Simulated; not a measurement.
# What r²SCAN and CCSD(T) cost for C2H7Te

C2H7Te has 10 atoms, and is taken here with a charge of +1 and with spin multiplicity 1. A run at the CCSD(T)/def2-TZVP level (154 basis functions) took 43 s, on 2 threads of an Arm Neoverse V1. Every run below took under a minute.

Neighbour distances: C–Te 2.04 to 2.10 Å, Te–H 1.61 to 1.71 Å, C–H 1.09 to 1.10 Å. Single points, run with an electronic-structure code. Hardware for each run: 2 threads of an Arm Neoverse V1.
- r²SCAN-D4 (def2-SVP, 89 functions; no search from other starts; core potential): 1.4 s; energy −347.98674 hartree
- HF (STO-3G, 44 functions): 0.30 s; energy −6625.57428 hartree

No cost ratio is given, since the runs differ in settings.

Another geometry was used too. Neighbour distances: C–Te 2.04 to 2.13 Å, Te–H 1.66 to 1.75 Å, C–H 1.10 Å. Single point, computed with an electronic-structure code. Settings: def2-TZVP (154 functions); core potential. CCSD(T) (6 frozen orbitals) took 43 s on 2 threads of an Arm Neoverse V1. Result: energy −347.26852 hartree, correlation energy −0.85620 hartree.

The CCSD(T)/def2-TZVP run was launched with `dft run input.yaml --threads 2 --pin off --max-ram 4350MiB --events-out events.jsonl --progress --plain --runs-dir runs`.

Times are wall-clock times, each measured once on a shared host, where other jobs can slow it. The times of the program are those of a development build of December 2026. Unless noted, its times include a search for a lower state from other starts. Results belong to these settings; their convergence is not shown here.
